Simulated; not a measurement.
# What HF and r²SCAN cost for Si2PH5O

Si2PH5O (SMILES [SiH3]P1O[SiH2]1) has 9 atoms, and is taken here as neutral and with spin multiplicity 1. A run at the r²SCAN-D4/def2-SVP level (93 basis functions) took 2.2 s, on 2 threads of an AMD EPYC (Zen 3). Every run below took under ten seconds.

Neighbour distances: Si–P 2.19 to 2.25 Å, P–O 1.76 Å, Si–O 1.64 Å, Si–H 1.45 to 1.47 Å. Single points, run with an electronic-structure code. Each one ran with 2 threads of an AMD EPYC (Zen 3).
- r²SCAN-D4 (def2-SVP, 93 functions; no search from other starts): 2.2 s; energy −998.09051 hartree
- HF (STO-3G, 37 functions): 0.41 s; energy −984.83707 hartree

No ratio is drawn from the two times, since the runs differ in settings.

The r²SCAN-D4/def2-SVP run was launched with `dft run input.yaml --threads 2 --pin off --max-ram 4350MiB --events-out events.jsonl --progress --plain --runs-dir runs`.

Each time is the wall time of a single run on a host shared with other jobs, which makes it rough. The times of the program are those of a development build of December 2026. Unless noted, its times include a search for a lower state from other starts. The results hold for the settings shown, and need not be converged.
